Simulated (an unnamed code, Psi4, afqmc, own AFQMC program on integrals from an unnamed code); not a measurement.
# How long does AFQMC/CISD take for Si2NH7?

Si2NH7 has 10 atoms, and is taken here as neutral and with spin multiplicity 1. A run at the AFQMC/CISD/def2-TZVP level (147 basis functions) needed 3.7 min in afqmc, on one NVIDIA H100 GPU and 2 threads of an AMD EPYC 7R13 (Zen 3), building on an earlier run.

Neighbour distances: Si–N 1.73 Å, Si–H 1.48 to 1.49 Å, N–H 1.01 Å. Single points, run with the unnamed code. Settings: no search from other starts; started from an earlier run. Each one ran with 4 threads of an AMD EPYC 9R45 (Zen 5).

| Method | Basis | Energy (hartree) | Correlation energy (hartree) | HOMO–LUMO gap (eV) | Dipole (D) | Notes |
| --- | --- | --- | --- | --- | --- | --- |
| LDA | def2-TZVP (147 functions) | −635.18173 | – | 5.11 | – |  |
| PBE-D4 | def2-TZVP (147 functions) | −637.63994 | – | 5.26 | – |  |
| B97M-V | def2-TZVP (147 functions) | −637.86178 | – | 5.85 | – |  |
| r²SCAN-D4 | def2-TZVP (147 functions) | −637.93341 | – | 6.02 | – |  |
| HF | def2-TZVP (147 functions) | −636.48105 | – | 13.61 | – |  |
| B3LYP-D4 | def2-TZVP (147 functions) | −638.08571 | – | 6.99 | – |  |
| PBE0-D4 | def2-TZVP (147 functions) | −637.70971 | – | 7.44 | 0.93 | also forces |
| ωB97M-V | def2-TZVP (147 functions) | −637.93866 | – | 11.33 | – |  |
| B2PLYP | def2-TZVP (147 functions) | −637.72512 | – | – | – | 11 frozen orbitals |
| MP2 | def2-TZVP (147 functions) | −636.92972 | −0.44866 | – | – | 11 frozen orbitals |
| RPA@PBE | def2-TZVP (147 functions) | −637.26009 | −0.82398 | – | – | 11 frozen orbitals |
| CCSD(T) | def2-TZVPP (213 functions) | −637.02124 | −0.53809 | – | – | 11 frozen orbitals |

No ratio to PBE-D4/def2-TZVP is drawn for the higher levels, because of different settings or a start from an earlier run.

Another geometry was used too. Neighbour distances: Si–N 1.74 Å, Si–H 1.49 to 1.50 Å, N–H 1.02 Å. Single point, computed with afqmc (an in-house AFQMC program). Settings: def2-TZVP (147 functions); 20 correlated electrons; integrals made beforehand. AFQMC/CISD (phaseless, with the CISD trial state; statistical error 0.26 millihartree; time includes a release of the constraint) took 3.7 min on one NVIDIA H100 GPU and 2 threads of an AMD EPYC 7R13 (Zen 3). Result: energy −636.99916 hartree.

Neighbour distances: Si–N 1.73 Å, Si–H 1.48 to 1.49 Å, N–H 1.01 Å. Single points, computed with Psi4 1.11. Settings: 6-31G* (64 functions). Each one ran with 1 thread of an Intel Xeon at 2.7 GHz.

| Method | Energy (hartree) | Correlation energy (hartree) | HOMO–LUMO gap (eV) | Dipole (D) | Notes |
| --- | --- | --- | --- | --- | --- |
| PBE | −637.53473 | – | 5.44 | 0.93 |  |
| r²SCAN | −637.83576 | – | 6.25 | 0.96 | also forces |
| HF | −636.38454 | – | 14.21 | 0.96 | also forces |
| HSE06 | −637.64530 | – | 6.90 | 0.93 | also forces |
| B2PLYP | −637.58699 | – | – | – | 11 frozen orbitals; density fitting for correlation |
| MP2 | −636.70314 | −0.31860 | – | – | 11 frozen orbitals |
| MP3 | −636.73615 | −0.35161 | – | – | 11 frozen orbitals |
| CCSD(T) | −636.75622 | −0.37168 | – | – | 11 frozen orbitals |

MP2 gives 86 % of the correlation energy of CCSD(T).

The geometry is the same as just above. Single point, run with the unnamed code. Settings: 6-31G (49 functions); scalar-relativistic; low accuracy setting; CCSDT(Q) (11 frozen orbitals) on 1 thread of an Arm Neoverse V2. Result: energy −637.63940 hartree, correlation energy −0.26598 hartree.

The AFQMC/CISD/def2-TZVP run was launched with `afqmc ham --method phaseless --trial cisd --walkers 1300 --populations 20 --least-time 60 --time-step 0.005 --steps-per-block 50 --equilibration-blocks 28 --max-blocks 4000 --target-error 0.00027 --factor-cut 1e-05 --seed 9806 --release-times 0.24,0.51,0.99,1.5 --release-step 0.03 --release-every 4 --taylor-order 6`.

Times are wall-clock times, each measured once on a shared host, where other jobs can slow it. Other jobs may have used the GPU too. The unnamed code was a development build of December 2026. The results hold for the settings shown, and need not be converged.
